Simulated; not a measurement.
Timings for CH4OSi2: PBE, CCSD(T) and more

CH4OSi2 has 8 atoms, and is taken here as neutral and with spin multiplicity 1. A run at the CCSD(T)/def2-TZVPP level (202 basis functions) needed 80 s, on 2 threads of an Arm Neoverse V1. Every run below took under five minutes.

Neighbour distances: Si–Si 2.39 Å, Si–C 1.83 Å, C–O 1.14 Å, Si–H 1.51 Å. No bond of normal length joins CH2OSi2, H and H, which come within 0.81 Å. Single points, computed with an electronic-structure code. Settings: def2-TZVPP (202 functions). Each run used 2 threads of an Arm Neoverse V1.

Method     Energy (hartree)  Correlation energy (hartree)  HOMO–LUMO gap (eV)  Wall time  Notes
PBE-D4     −694.25379        –                             –                   3.6 s
r²SCAN-D4  −694.55216        –                             –                   6.5 s
B3LYP-D4   −694.71966        –                             –                   4.8 s
PBE0-D4    −694.29430        –                             4.52                5.5 s
ωB97M-V    −694.57640        –                             –                   15 s
CCSD(T)    −693.54732        −0.70540                      –                   80 s       12 frozen orbitals

At the same numerical settings on the same kind of machine, r²SCAN-D4 took about 1.8 times as long as PBE-D4, ωB97M-V about 4.1 times and CCSD(T) about 22 times.

The CCSD(T) run was launched with:
    dft run in.yaml --threads 2 --pin off --events-out ev --progress --plain --max-ram 4352MiB

Times are wall-clock times, each measured once on a host shared with other jobs, which makes it rough. The program was a development build of December 2026, and later builds may differ in speed. Unless noted, its times include a search for a lower state from other starts. The results hold for the settings shown, and need not be converged.
